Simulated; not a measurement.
# Timings for Be32PS31: PBEsol and HSE06

The system is a supercell of composition Be32PS31 with a charge of −1 per cell. A run at the HSE06 level (64 atoms, 1×1×1 shifted k mesh) finished in 8.3 s, on one NVIDIA GB200 GPU and 8 threads of an Arm Neoverse V2. Every run below took under ten seconds.

Cell: 64 atoms, edges of 9.676 Å, angles of 90°, 14.15 Å³ per atom. Single point with forces, populations and analysis of states, computed with an electronic-structure code. Settings: plane waves to 420 eV with PAW; a 1×1×1 shifted k mesh; no spin polarisation; symmetry off. HSE06 took 8.3 s on one NVIDIA GB200 GPU and 8 threads of an Arm Neoverse V2. Result: largest force 0.053 eV/Å.

At one k point in this cell, the results of HSE06 may be off.

Starting cell: 64 atoms, edges of 9.676 Å, angles of 90°, 14.15 Å³ per atom. Its atoms' positions may differ from those above. Relaxation of the atoms, run with an electronic-structure code. Further output: populations. Settings: plane waves to 420 eV with PAW; a 1×1×1 shifted k mesh; no spin polarisation; symmetry off. PBEsol took 3.4 s on one NVIDIA GB200 GPU and 8 threads of an Arm Neoverse V2. Result: gap 3.08 eV.

The HSE06 run was launched with `dft run in.yaml --threads 8 --pin off --max-ram 118750MiB --runs-dir r --events-out ev --progress --plain --backend cuda --devices 0, --max-vram 170GiB`.

Times are wall-clock times, each measured once on a host shared with other jobs, which makes it rough. Other jobs may have used the GPU too. The program was a development build of December 2026, and later builds may differ in speed. Gaps lie between the cell's highest filled and lowest empty level on the k mesh. Results belong to these settings; their convergence is not shown here.
